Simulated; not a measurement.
# Mo19S36: results and run times by method

The system is a supercell of composition Mo19S36 with a charge of +2 per cell. A run at the HSE06 level (55 atoms, 1×1×1 shifted k mesh) finished in 67 s, on one NVIDIA H100 GPU and 2 threads of an AMD EPYC 7R13 (Zen 3), building on an earlier run. Every run below took under five minutes.

Cell: 55 atoms, edges of 9.367, 9.367 and 12.083 Å, angles of 90°, 90° and 120°, 16.69 Å³ per atom. Single points with forces, run with an electronic-structure code. Settings: a 1×1×1 shifted k mesh; spin-polarised; total moment held. Each run used one NVIDIA H100 GPU and 2 threads of an AMD EPYC 7R13 (Zen 3).

| Method | Basis | Gap (eV) | Largest force (eV/Å) | Net moment (μB) | Wall time | Notes |
| --- | --- | --- | --- | --- | --- | --- |
| PBE | PAW (an earlier set), 550 eV | 0.26 | 0.023 | 2.00 | 6.0 s |  |
| r²SCAN | PAW (an earlier set), 500 eV | 0.38 | 0.250 | 2.00 | 9.1 s |  |
| HSE06 | PAW (an earlier set), 420 eV | – | 0.601 | – | 67 s | started from an earlier run; also populations, field gradients and analysis of states |

No ratio to PBE is drawn for r²SCAN or HSE06, since the runs differ in settings. At one k point in this cell, the results of HSE06 may be off.

Times are wall-clock times, each measured once on a host shared with other jobs, which makes it rough. Other jobs may have used the GPU too. The times of the program are those of a development build of December 2026. With spin, its times can include a search for a lower state. Gaps lie between the cell's highest filled and lowest empty level on the k mesh. The 1×1×1 mesh is coarse, and a denser one would cost more. Results belong to these settings; their convergence is not shown here.
